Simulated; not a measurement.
# B4P4H16: results and run times by method

B4P4H16 has 24 atoms, and is taken here with a charge of −1 and with spin multiplicity 2. A run at the PBE0-D4/def2-TZVP level (368 basis functions) took 20 s, on one NVIDIA H100 GPU and 2 threads of an AMD EPYC 7R13 (Zen 3). Every run below took under a minute.

Neighbour distances: B–P 1.95 Å, P–H 1.42 Å, B–H 1.22 Å. Single points, run with an electronic-structure code. Settings: def2-TZVP (368 functions); unrestricted; no search from other starts. Hardware for each run: one NVIDIA H100 GPU and 2 threads of an AMD EPYC 7R13 (Zen 3).

| Method | Energy (hartree) | Wall time | Notes |
| --- | --- | --- | --- |
| PBE-D4 | −1473.74436 | 6.0 s | started from an earlier run |
| HF | −1471.01561 | 11 s | started from an earlier run |
| PBE0-D4 | −1473.89923 | 20 s |  |

No ratio to PBE-D4 is drawn for PBE0-D4, since the runs differ in settings. The highest filled level lies above zero in at least one run, where the extra charge is then held only by the finite basis.

The PBE0-D4 run was launched with `dft run in.yaml --threads 2 --pin off --events-out ev --progress --plain --max-ram 22528MiB --backend cuda --devices 0, --max-vram 18GiB`.

Times are wall-clock times, each measured once on a shared host, where other jobs can slow it. Other jobs may have used the GPU too. The program was a development build of December 2026, and later builds may differ in speed. Results belong to these settings; their convergence is not shown here.
